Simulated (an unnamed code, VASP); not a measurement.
The cost of calculations on Cu3TlI4

The system is a crystal of composition Cu3TlI4. A relaxation of cell and atoms at the r²SCAN+rVV10 level (8 atoms, 4×4×4 k mesh) took 73 min in VASP, with 1 MPI rank on an AMD EPYC (Zen 5).

Starting cell: 8 atoms, space group P-43m, edges of 6.079 Å, angles of 90°, 28.09 Å³ per atom. Relaxation of cell and atoms, run with VASP 6.6.1. Settings: plane waves to 660 eV with PAW (Cu, I, Tl_d); a 4×4×4 k mesh; no spin polarisation. r²SCAN+rVV10 took 73 min with 1 MPI rank on an AMD EPYC (Zen 5). Result: relaxed volume 29.35 Å³/atom, gap 1.61 eV.

The time of r²SCAN+rVV10 includes a first relaxation with PBE, which took 14 min.

Starting cell: 8 atoms, space group P-43m, edges of 6.767 Å, angles of 90°, 38.74 Å³ per atom. Relaxation of cell and atoms, computed with the unnamed code. Further output: fields on a grid. Settings: plane waves to 420 eV with PAW; a 4×4×4 k mesh; no spin polarisation; PBEsol. Result: relaxed volume 28.09 Å³/atom, gap 1.21 eV.

Each step of the r²SCAN+rVV10 run was launched with:
    mpirun -np 1 vasp_std > vasp.out

Each time is the wall time of a single run on a host shared with other jobs, which makes it rough. The unnamed code was a development build of December 2026. Gaps are read on the k mesh, which can miss the band edges. Results belong to these settings; their convergence is not shown here.
